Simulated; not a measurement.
# How long does PBE0 take for AlPH3F3?

AlPH3F3 has 8 atoms, and is taken here with a charge of −1 and with spin multiplicity 2. A run at the PBE0-D4/def2-TZVPD level (233 basis functions) finished in 9.5 s, on 4 threads of an Arm Neoverse V2, building on an earlier run. Every run below took under a minute.

Neighbour distances: Al–P 2.50 Å, Al–F 1.66 Å, P–H 1.42 Å. Single points, computed with an electronic-structure code. Settings: def2-TZVPD (233 functions); unrestricted; no search from other starts; started from an earlier run. Hardware for each run: 4 threads of an Arm Neoverse V2.
- PBE-D4: 5.5 s; energy −884.92757 hartree
- r²SCAN-D4: 22 s; energy −885.33053 hartree
- PBE0-D4: 9.5 s; energy −884.97389 hartree

No ratio to PBE-D4 is drawn for r²SCAN-D4 or PBE0-D4, because of a start from an earlier run. The highest filled level lies above zero in at least one run, where the extra charge is then held only by the finite basis.

The PBE0-D4 run was launched with `dft run in.yaml --threads 4 --pin off --events-out ev --progress --plain --max-ram 3916MiB`.

Each time is the wall time of a single run on a shared host, where other jobs can slow it. The times of the program are those of a development build of December 2026. The results hold for the settings shown, and need not be converged.
